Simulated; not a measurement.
# The cost of calculations on C4H2BrFS

C4H2BrFS (SMILES Fc1ccsc1Br) has 9 atoms, and is taken here as neutral and with spin multiplicity 1. A run at the CCSD(T)/def2-SVP level (130 basis functions) finished in 77 s, on 2 threads of an Intel Xeon at 2.5 GHz (Skylake/Cascade Lake). Every run below took under five minutes.

Neighbour distances include: C–Br 1.87 Å, C–S 1.73 to 1.74 Å, C–F 1.33 Å, C–C 1.37 to 1.43 Å. Single points, computed with an electronic-structure code. Hardware for each run: 2 threads of an Intel Xeon at 2.5 GHz (Skylake/Cascade Lake).

| Method | Basis | Energy (hartree) | Correlation energy (hartree) | Wall time | Notes |
| --- | --- | --- | --- | --- | --- |
| MP2 | def2-TZVPP (273 functions) | −3223.41353 | −1.32199 | 39 s | 19 frozen orbitals |
| CCSD(T) | def2-SVP (130 functions) | −3222.46517 | −1.12783 | 77 s | 19 frozen orbitals |

No ratio is drawn from the two times, since the runs differ in settings.

Another geometry was used too. Neighbour distances include: C–Br 1.88 Å, C–S 1.72 to 1.73 Å, C–F 1.34 Å, C–C 1.36 to 1.41 Å. Single point, computed with an electronic-structure code. Settings: def2-SVP (130 functions); no search from other starts. r²SCAN-D4 took 6.3 s on 2 threads of an Intel Xeon at 2.5 GHz (Skylake/Cascade Lake). Result: energy −3225.00263 hartree, HOMO–LUMO gap 4.41 eV.

The CCSD(T)/def2-SVP run was launched with `dft run input.yaml --threads 2 --pin off --max-ram 5220MiB --events-out events.jsonl --progress --plain --runs-dir runs`.

Each time is the wall time of a single run on a host shared with other jobs, which makes it rough. The times of the program are those of a development build of December 2026. Unless noted, its times include a search for a lower state from other starts. Results belong to these settings; their convergence is not shown here.
